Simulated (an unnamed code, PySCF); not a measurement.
# C5H5O3P: results and run times by method

C5H5O3P (SMILES COc1coc(C=O)p1) has 14 atoms, and is taken here as neutral and with spin multiplicity 1. An NMR calculation at the PBE0/pcSseg-1 level (185 basis functions) finished in PySCF.

Neighbour distances: C–P 1.74 to 1.78 Å, C–O 1.21 to 1.41 Å, C–C 1.37 to 1.45 Å, C–H 1.07 to 1.11 Å. Single points, run with the unnamed code. Each run used 4 threads of an Arm Neoverse V1.

| Method | Basis | Energy (hartree) | Wall time | Notes |
| --- | --- | --- | --- | --- |
| r²SCAN-D4 | def2-SVP (155 functions) | −759.84609 | 2.5 s | no search from other starts |
| HF | STO-3G (54 functions) | −748.31587 | 0.24 s |  |

No cost ratio is given, since the runs differ in settings.

Another geometry was used too. Neighbour distances: C–P 1.74 to 1.78 Å, C–O 1.21 to 1.41 Å, C–C 1.37 to 1.44 Å, C–H 1.07 to 1.11 Å. NMR calculation with field gradients, a triplet excitation and fields on a grid, run with PySCF 2.14.0 (with in-house routines). Settings: pcSseg-1 (185 functions); density fitting; PBE0. Result: mean C shielding 32.3 ppm, mean H shielding 25.61 ppm, HOMO–LUMO gap 4.54 eV.

The r²SCAN-D4/def2-SVP run was launched with `dft run input.yaml --threads 4 --pin off --max-ram 7830MiB --events-out events.jsonl --progress --plain --runs-dir runs`.

Times are wall-clock times, each measured once on a host shared with other jobs, which makes it rough. The times of the unnamed code are those of a development build of December 2026. Unless noted, its times include a search for a lower state from other starts. The results hold for the settings shown, and need not be converged.
